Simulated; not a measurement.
# What PBE and PBE0 cost for TiSi4

TiSi4 has 5 atoms, and is taken here with a charge of −1 and with spin multiplicity 2. A run at the PBE0-D4/def2-TZVPD level (220 basis functions) needed 60 s, on 4 threads of an Arm Neoverse V2. Every run below took under five minutes.

Neighbour distances: Ti–Si 2.37 Å, Si–Si 2.43 to 2.46 Å. Single points, run with an electronic-structure code. Settings: def2-TZVPD (220 functions); unrestricted; no search from other starts. Each run used 4 threads of an Arm Neoverse V2.
- PBE-D4 (started from an earlier run): 27 s; energy −2006.69039 hartree
- r²SCAN-D4 (started from an earlier run): 67 s; energy −2007.32573 hartree
- PBE0-D4: 60 s; energy −2006.77034 hartree

No ratio to PBE-D4 is drawn for r²SCAN-D4 or PBE0-D4, because of different settings or a start from an earlier run. The highest filled level lies above zero in at least one run, where the extra charge is then held only by the finite basis.

The PBE0-D4 run was launched with `dft run in.yaml --threads 4 --pin off --events-out ev --progress --plain --max-ram 4787MiB`.

Times are wall-clock times, each measured once on a host shared with other jobs, which makes it rough. The times of the program are those of a development build of December 2026. Results belong to these settings; their convergence is not shown here.
